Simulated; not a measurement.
# What r²SCAN and HSE06 cost for B12P13

The system is a supercell of composition B12P13 with a charge of −2 per cell. A run at the HSE06 level (25 atoms, 1×1×1 shifted k mesh) finished in 5.8 s, on one NVIDIA H100 GPU and 4 threads of an AMD EPYC 7R13 (Zen 3).

Cell: 25 atoms, edges of 6.393, 6.393 and 9.589 Å, angles of 60°, 11.08 Å³ per atom. Single points with forces, populations and analysis of states, computed with an electronic-structure code. Settings: a 1×1×1 shifted k mesh; spin-polarised; symmetry off.

| Method | Basis | Gap (eV) | Largest force (eV/Å) | Net moment (μB) | Wall time | Hardware |
| --- | --- | --- | --- | --- | --- | --- |
| r²SCAN | PAW, 500 eV | 0.33 | 0.388 | 1.00 | 16 s | 4 threads, AMD EPYC 7R13 (Zen 3) |
| HSE06 | PAW, 420 eV | – | 0.404 | – | 5.8 s | 1 × NVIDIA H100 + 4 threads, AMD EPYC 7R13 (Zen 3) |

No cost ratio is given, since the runs differ in hardware and settings. At one k point in this cell, the results of HSE06 may be off.

The HSE06 run was launched with `dft run in.yaml --threads 4 --pin off --max-ram 42750MiB --runs-dir r --events-out ev --progress --plain --backend cuda --devices 0, --max-vram 37GiB`.

Each time is the wall time of a single run on a host shared with other jobs, which makes it rough. Other jobs may have used the GPU too. The program was a development build of December 2026, and later builds may differ in speed. With spin, its times can include a search for a lower state. Gaps lie between the cell's highest filled and lowest empty level on the k mesh. The 1×1×1 mesh is coarse, and a denser one would cost more. The results hold for the settings shown, and need not be converged.
